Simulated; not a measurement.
# Timings for C6H7NO: r²SCAN, CCSD(T) and more

C6H7NO (SMILES N#CCC1CC=C1O) has 15 atoms, and is taken here as neutral and with spin multiplicity 1. A run at the CCSD(T)/def2-SVP level (147 basis functions) took 68 s, on 2 threads of an Arm Neoverse V1. Every run below took under five minutes.

Neighbour distances include: C–O 1.34 Å, C–N 1.17 Å, C–C 1.36 to 1.57 Å, O–H 0.98 Å. Single points, computed with an electronic-structure code. Each one ran with 2 threads of an Arm Neoverse V1.

| Method | Basis | Energy (hartree) | Correlation energy (hartree) | Wall time | Notes |
| --- | --- | --- | --- | --- | --- |
| MP2 | def2-TZVPP (346 functions) | −362.05692 | −1.39275 | 19 s | 8 frozen orbitals |
| CCSD(T) | def2-SVP (147 functions) | −361.48880 | −1.23512 | 68 s | 8 frozen orbitals |

No ratio is drawn from the two times, since the runs differ in settings.

Another geometry was used too. Neighbour distances include: C–O 1.35 Å, C–N 1.14 Å, C–C 1.33 to 1.55 Å, O–H 0.96 Å. Single point, run with an electronic-structure code. Settings: def2-SVP (147 functions); no search from other starts. r²SCAN-D4 took 3.6 s on 2 threads of an Arm Neoverse V1. Result: energy −362.27493 hartree, HOMO–LUMO gap 5.65 eV.

The CCSD(T)/def2-SVP run was launched with `dft run input.yaml --threads 2 --pin off --max-ram 5220MiB --events-out events.jsonl --progress --plain --runs-dir runs`.

Each time is the wall time of a single run on a host shared with other jobs, which makes it rough. The program was a development build of December 2026, and later builds may differ in speed. Unless noted, its times include a search for a lower state from other starts. Results belong to these settings; their convergence is not shown here.
